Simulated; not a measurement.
# What PBEsol and B2GP-PLYP cost for C2H7FSi2

C2H7FSi2 (SMILES C=C[SiH2][SiH2]F) has 12 atoms, and is taken here as neutral and with spin multiplicity 3, which need not be its ground state. A run at the B2GP-PLYP/def2-mTZVP level (122 basis functions) took 2.7 s, on 4 threads of an Arm Neoverse V1.

Neighbour distances include: Si–Si 2.35 Å, Si–F 1.61 Å, Si–C 1.86 Å, C–C 1.33 Å. Single points, run with an electronic-structure code. Settings: unrestricted. Each run used 4 threads of an Arm Neoverse V1.

| Method | Basis | Energy (hartree) | Dipole (D) | Wall time | Notes |
| --- | --- | --- | --- | --- | --- |
| PBEsol | def2-TZVPD (263 functions) | −756.98115 | 1.04 | 16 s | also forces |
| B2GP-PLYP | def2-mTZVP (122 functions) | −758.61723 | – | 2.7 s | 13 frozen orbitals; no search from other starts |

No cost ratio is given, since the runs differ in settings.

The B2GP-PLYP/def2-mTZVP run was launched with `dft run in.yaml --threads 4 --pin off --events-out ev --progress --plain --max-ram 10444MiB`.

Times are wall-clock times, each measured once on a host shared with other jobs, which makes it rough. The times of the program are those of a development build of December 2026. Unless noted, its times include a search for a lower state from other starts. The results hold for the settings shown, and need not be converged.
